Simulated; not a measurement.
# How long does r²SCAN take for B4As4?

The system is a slab of composition B4As4. A run at the r²SCAN+rVV10 level (8 atoms, 6×6×1 k mesh) finished in 87 s, on 4 threads of an Intel Xeon Platinum 8488C (Sapphire Rapids). Every run below took under five minutes.

Cell: 8 atoms, edges of 6.840, 6.840 and 23.560 Å, angles of 90°, 90° and 120°. Single points with forces, run with an electronic-structure code. Settings: a 6×6×1 k mesh; no spin polarisation. Each one ran with 4 threads of an Intel Xeon Platinum 8488C (Sapphire Rapids).
- PBEsol (plane waves to 420 eV with PAW (an earlier set); also fields on a grid): 11 s; gap 0.78 eV, largest force 0.050 eV/Å
- r²SCAN+rVV10 (plane waves to 500 eV with PAW (an earlier set)): 87 s; gap 1.01 eV, largest force 0.052 eV/Å

No ratio is drawn from the two times, since the runs differ in settings.

The r²SCAN+rVV10 run was launched with `dft run input.yaml --threads 4 --pin off --max-ram 11264MiB --backend cpu --events-out ev --progress --plain --runs-dir out`.

Times are wall-clock times, each measured once on a host shared with other jobs, which makes it rough. The program was a development build of December 2026, and later builds may differ in speed. Gaps lie between the cell's highest filled and lowest empty level on the k mesh. Results belong to these settings; their convergence is not shown here.
